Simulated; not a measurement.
The cost of calculations on CH3NO4Zr

CH3NO4Zr has 10 atoms, and is taken here as neutral and with spin multiplicity 1. A geometry optimisation at the PBE0-D4/def2-TZVP level (244 basis functions) took 26 s, on 4 threads of an AMD EPYC 9R45 (Zen 5).

Neighbour distances include: Zr–O 1.88 Å, Zr–N 2.06 Å, C–O 1.16 Å, C–N 1.19 Å. Single points, run with an electronic-structure code. Each one ran with 2 threads of an Intel Xeon 6975P-C (Granite Rapids).

Method     Basis                     Energy (hartree)  HOMO–LUMO gap (eV)  Wall time  Notes
r²SCAN-D4  def2-SVP (130 functions)  −442.39478        6.18                1.3 s      no search from other starts; core potential
HF         STO-3G (60 functions)     −3891.74886       –                   0.38 s

No ratio is drawn from the two times, since the runs differ in settings.

Neighbour distances at the start include: Zr–O 1.88 Å, Zr–N 2.06 Å, C–O 1.16 Å, C–N 1.19 Å. Geometry optimisation, run with an electronic-structure code. Settings: def2-TZVP (244 functions); core potential. PBE0-D4 took 26 s on 4 threads of an AMD EPYC 9R45 (Zen 5). Result: energy −442.62635 hartree, dipole 4.77 D.

The PBE0-D4/def2-TZVP run was launched with:
    dft run in.yaml --threads 4 --pin off --events-out ev --progress --plain --max-ram 11315MiB

Each time is the wall time of a single run on a host shared with other jobs, which makes it rough. The program was a development build of December 2026, and later builds may differ in speed. Unless noted, its times include a search for a lower state from other starts. The results hold for the settings shown, and need not be converged.
